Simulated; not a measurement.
What HF and r²SCAN cost for C3H12B2Si

C3H12B2Si (SMILES B[SiH2]BC(C)C) has 18 atoms, and is taken here as neutral and with spin multiplicity 1. A run at the r²SCAN-D4/def2-SVP level (148 basis functions) needed 1.9 s, on 4 threads of an Arm Neoverse V1. Every run below took under ten seconds.

Neighbour distances include: B–Si 1.95 to 1.97 Å, C–C 1.53 to 1.54 Å, B–C 1.58 Å, Si–H 1.48 Å. Single points, computed with an electronic-structure code. Each run used 4 threads of an Arm Neoverse V1.

Method     Basis                     Energy (hartree)  Wall time  Notes
r²SCAN-D4  def2-SVP (148 functions)  −460.29807        1.9 s      no search from other starts
HF         STO-3G (46 functions)     −453.53134        0.18 s

No ratio is drawn from the two times, since the runs differ in settings.

The r²SCAN-D4/def2-SVP run was launched with:
    dft run input.yaml --threads 4 --pin off --max-ram 7830MiB --events-out events.jsonl --progress --plain --runs-dir runs

Each time is the wall time of a single run on a shared host, where other jobs can slow it. The times of the program are those of a development build of December 2026. Unless noted, its times include a search for a lower state from other starts. The results hold for the settings shown, and need not be converged.
